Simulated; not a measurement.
# What HF and r²SCAN cost for C4H6Na

C4H6Na has 11 atoms, and is taken here with a charge of +1 and with spin multiplicity 1. A run at the r²SCAN-D4/def2-SVP level (101 basis functions) finished in 5.7 s, on 2 threads of an Intel Xeon at 2.5 GHz (Skylake/Cascade Lake).

Neighbour distances: C–C 1.32 to 1.46 Å, C–H 1.08 to 1.10 Å. No bond of normal length joins C4H6 and Na, which come within 2.69 Å. Single points, run with an electronic-structure code. Each one ran with 2 threads of an Intel Xeon at 2.5 GHz (Skylake/Cascade Lake).

| Method | Basis | Energy (hartree) | Wall time | Notes |
| --- | --- | --- | --- | --- |
| r²SCAN-D4 | def2-SVP (101 functions) | −317.78594 | 5.7 s | no search from other starts |
| HF | STO-3G (35 functions) | −312.80965 | 0.86 s |  |

No cost ratio is given, since the runs differ in settings.

The r²SCAN-D4/def2-SVP run was launched with `dft run input.yaml --threads 2 --pin off --max-ram 4350MiB --events-out events.jsonl --progress --plain --runs-dir runs`.

Each time is the wall time of a single run on a host shared with other jobs, which makes it rough. The program was a development build of December 2026, and later builds may differ in speed. Unless noted, its times include a search for a lower state from other starts. Results belong to these settings; their convergence is not shown here.
